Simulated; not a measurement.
# What PBE and CCSD(T) cost for Hg2Cl4

Hg2Cl4 has 6 atoms, and is taken here with a charge of +1 and with spin multiplicity 2. A run at the CCSD(T)/def2-SVP level (136 basis functions) finished in 4.4 min, on 4 threads of an Arm Neoverse V1, building on an earlier run.

Neighbour distances: Hg–Cl 2.27 to 2.72 Å, Cl–Cl 2.04 Å. No bond of normal length joins Hg2Cl2 and Cl2, which come within 3.05 Å. Single points, run with an electronic-structure code. Settings: unrestricted; no search from other starts; core potential; started from an earlier run. Hardware for each run: 4 threads of an Arm Neoverse V1.

| Method | Basis | Energy (hartree) | Correlation energy (hartree) | Wall time | Notes |
| --- | --- | --- | --- | --- | --- |
| PBE-D4 | def2-TZVP (234 functions) | −2146.91854 | – | 8.0 s | also forces |
| r²SCAN-D4 | def2-TZVP (234 functions) | −2147.59427 | – | 20 s |  |
| HF | def2-TZVP (234 functions) | −2142.86383 | – | 10 s |  |
| PBE0-D4 | def2-TZVP (234 functions) | −2146.97402 | – | 19 s |  |
| r²SCAN0-D4 | def2-TZVP (234 functions) | −2147.45836 | – | 30 s |  |
| r²SCANh-D4 | def2-TZVP (234 functions) | −2147.53876 | – | 29 s |  |
| MP2 | def2-TZVP (234 functions) | −2144.45998 | −1.59615 | 14 s | 20 frozen orbitals |
| CCSD(T) | def2-SVP (136 functions) | −2143.47921 | −1.26545 | 4.4 min | 20 frozen orbitals |

No ratio to PBE-D4/def2-TZVP is drawn for the higher levels, since the runs differ in settings.

The CCSD(T)/def2-SVP run was launched with `dft run in.yaml --threads 4 --pin off --events-out ev --progress --plain --max-ram 8704MiB`.

Times are wall-clock times, each measured once on a host shared with other jobs, which makes it rough. The times of the program are those of a development build of December 2026. The results hold for the settings shown, and need not be converged.
